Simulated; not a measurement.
What PBE and CCSD(T) cost for BSiF

BSiF has 3 atoms, and is taken here as neutral and with spin multiplicity 1. A run at the CCSD(T)/def2-QZVPP level (184 basis functions) took 24 s, on 1 thread of an Arm Neoverse V1.

Neighbour distances: B–Si 1.90 Å, B–F 1.28 Å. Single points, run with an electronic-structure code.

Method   Basis                       Energy (hartree)  Correlation energy (hartree)  Dipole (D)  Wall time  Hardware                         Notes
PBE      cc-pVTZ (94 functions)      −413.89407        –                             –           9.0 s      1 thread, AMD EPYC 7R13 (Zen 3)  unrestricted
r²SCAN   cc-pVTZ (94 functions)      −414.09336        –                             1.04        21 s       1 thread, AMD EPYC 7R13 (Zen 3)  unrestricted; also forces
HF       cc-pVTZ (94 functions)      −413.06428        –                             –           3.5 s      1 thread, AMD EPYC 7R13 (Zen 3)  unrestricted
B3LYP    cc-pVTZ (94 functions)      −414.19678        –                             –           5.5 s      1 thread, AMD EPYC 7R13 (Zen 3)  unrestricted
HSE06    cc-pVTZ (94 functions)      −413.90909        –                             –           8.0 s      1 thread, AMD EPYC 7R13 (Zen 3)  unrestricted
ωB97M-V  cc-pVTZ (94 functions)      −414.11755        –                             0.83        18 s       1 thread, AMD EPYC 7R13 (Zen 3)  unrestricted; also forces
B2PLYP   cc-pVTZ (94 functions)      −413.97670        –                             –           7.5 s      1 thread, AMD EPYC 7R13 (Zen 3)  7 frozen orbitals; unrestricted
RPA@PBE  cc-pVTZ (94 functions)      −413.70673        −0.67506                      –           12 s       1 thread, AMD EPYC 7R13 (Zen 3)  7 frozen orbitals; unrestricted
CCSD(T)  cc-pVTZ (94 functions)      −413.48955        −0.46208                      –           14 s       1 thread, AMD EPYC 7R13 (Zen 3)  7 frozen orbitals; also forces
CCSD(T)  def2-QZVPP (184 functions)  −413.53653        −0.49320                      –           24 s       1 thread, Arm Neoverse V1        7 frozen orbitals

No ratio to PBE/cc-pVTZ is drawn for the higher levels, because of different hardware or settings or searches for a lower state. ⟨S²⟩ of the unrestricted determinant reaches 1.02, against 0.00 for a pure spin state.

The CCSD(T)/def2-QZVPP run was launched with:
    dft run in.yaml --threads 1 --pin off --events-out ev --progress --plain --max-ram 2393MiB

Each time is the wall time of a single run on a host shared with other jobs, which makes it rough. The program was a development build of December 2026, and later builds may differ in speed. Unless noted, its times include a search for a lower state from other starts. Results belong to these settings; their convergence is not shown here.
